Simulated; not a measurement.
# What HF and r²SCAN cost for C5H10OS

C5H10OS (SMILES CC1CC(C)S1=O) has 17 atoms, and is taken here as neutral and with spin multiplicity 1. A run at the r²SCAN-D4/def2-SVP level (152 basis functions) finished in 1.9 s, on 4 threads of an Arm Neoverse V2. Every run below took under ten seconds.

Neighbour distances: S–O 1.46 Å, C–S 1.88 Å, C–C 1.51 to 1.53 Å, C–H 1.09 Å. Single points, computed with an electronic-structure code. Hardware for each run: 4 threads of an Arm Neoverse V2.

| Method | Basis | Energy (hartree) | Wall time | Notes |
| --- | --- | --- | --- | --- |
| r²SCAN-D4 | def2-SVP (152 functions) | −669.39583 | 1.9 s | no search from other starts |
| HF | STO-3G (49 functions) | −659.71704 | 0.18 s |  |

No cost ratio is given, since the runs differ in settings.

The r²SCAN-D4/def2-SVP run was launched with `dft run input.yaml --threads 4 --pin off --max-ram 7830MiB --events-out events.jsonl --progress --plain --runs-dir runs`.

Each time is the wall time of a single run on a shared host, where other jobs can slow it. The program was a development build of December 2026, and later builds may differ in speed. Unless noted, its times include a search for a lower state from other starts. The results hold for the settings shown, and need not be converged.
